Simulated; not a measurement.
# The cost of calculations on RbSnF3

The system is a crystal of composition RbSnF3. A run at the HSE06 level (5 atoms, 4×4×4 k mesh) finished in 13 s, on 4 threads of an Arm Neoverse V2. Every run below took under a minute.

Cell: 5 atoms, space group Pm-3m, edges of 4.685 Å, angles of 90°, 20.57 Å³ per atom. Single points with forces and stress, computed with an electronic-structure code. Settings: a 4×4×4 k mesh; no spin polarisation.

| Method | Basis | Gap (eV) | Pressure (GPa) | Wall time | Hardware | Notes |
| --- | --- | --- | --- | --- | --- | --- |
| PBE | PAW, 420 eV | 1.59 | 2.2 | 0.70 s | 4 threads, Arm Neoverse V2 | also fields on a grid |
| r²SCAN | PAW, 500 eV | 1.84 | 0.1 | 2.6 s | 2 threads, Arm Neoverse V2 |  |
| HSE06 | PAW, 420 eV | 2.39 | 1.1 | 13 s | 4 threads, Arm Neoverse V2 |  |

No ratio to PBE is drawn for r²SCAN or HSE06, since the runs differ in hardware or settings. The gap is 0.80 eV wider with HSE06 than with PBE.

Starting cell: 5 atoms, space group Pm-3m, edges of 4.654 Å, angles of 90°, 20.16 Å³ per atom. Relaxations of cell and atoms, computed with an electronic-structure code. Settings: a 6×6×6 k mesh; no spin polarisation.

| Method | Basis | Relaxed volume (Å³/atom) | Gap (eV) | Wall time | Hardware |
| --- | --- | --- | --- | --- | --- |
| PBE | PAW, 420 eV | 21.50 | 1.81 | 16 s | 1 thread, Arm Neoverse V2 |
| r²SCAN | PAW, 500 eV | 20.57 | 1.84 | 45 s | 1 thread, Arm Neoverse V1 |

No cost ratio is given, since the runs differ in hardware and settings.

The HSE06 run was launched with `dft run input.yaml --threads 4 --pin off --max-ram 4608MiB --backend cpu --events-out ev --progress --plain --runs-dir out`.

Each time is the wall time of a single run on a shared host, where other jobs can slow it. The program was a development build of December 2026, and later builds may differ in speed. Gaps are read on the k mesh, which can miss the band edges. The results hold for the settings shown, and need not be converged.
